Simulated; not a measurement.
How long does r²SCAN take for SrLaNiO4?

The system is a periodic cell of composition SrLaNiO4. A run at the r²SCAN level (21 atoms, 5×5×5 k mesh) needed 1.9 min, on 8 threads of an Intel Xeon Platinum 8488C (Sapphire Rapids). Every run below took under five minutes.

Cell: 21 atoms, space group I4mm, edges of 5.391, 6.632 and 8.524 Å, angles of 82.6°, 71.6° and 66°, 12.58 Å³ per atom. Single point with forces, stress and fields on a grid, run with an electronic-structure code. Settings: plane waves to 420 eV with PAW; a 5×5×5 k mesh; no spin polarisation. PBEsol took 13 s on 8 threads of an Intel Xeon 6975P-C (Granite Rapids). Result: no gap, pressure 0.0 GPa, largest force 0.015 eV/Å.

Another cell: 21 atoms, space group I4mm, edges of 5.402, 6.756 and 8.541 Å, angles of 82.7°, 71.6° and 66.4°, 12.91 Å³ per atom. Single point with forces, stress, populations and fields on a grid, computed with an electronic-structure code. Settings: plane waves to 500 eV with PAW; a 5×5×5 k mesh; spin-polarised. r²SCAN took 1.9 min on 8 threads of an Intel Xeon Platinum 8488C (Sapphire Rapids). Result: no gap, pressure 0.0 GPa, largest force 0.025 eV/Å, net moment 3.00 μB.

The r²SCAN run was launched with:
    dft run input.yaml --threads 8 --pin off --max-ram 14336MiB --backend cpu --events-out ev --progress --plain --runs-dir out

Each time is the wall time of a single run on a shared host, where other jobs can slow it. The times of the program are those of a development build of December 2026. Some runs may not have reached the lowest state. The results hold for the settings shown, and need not be converged.
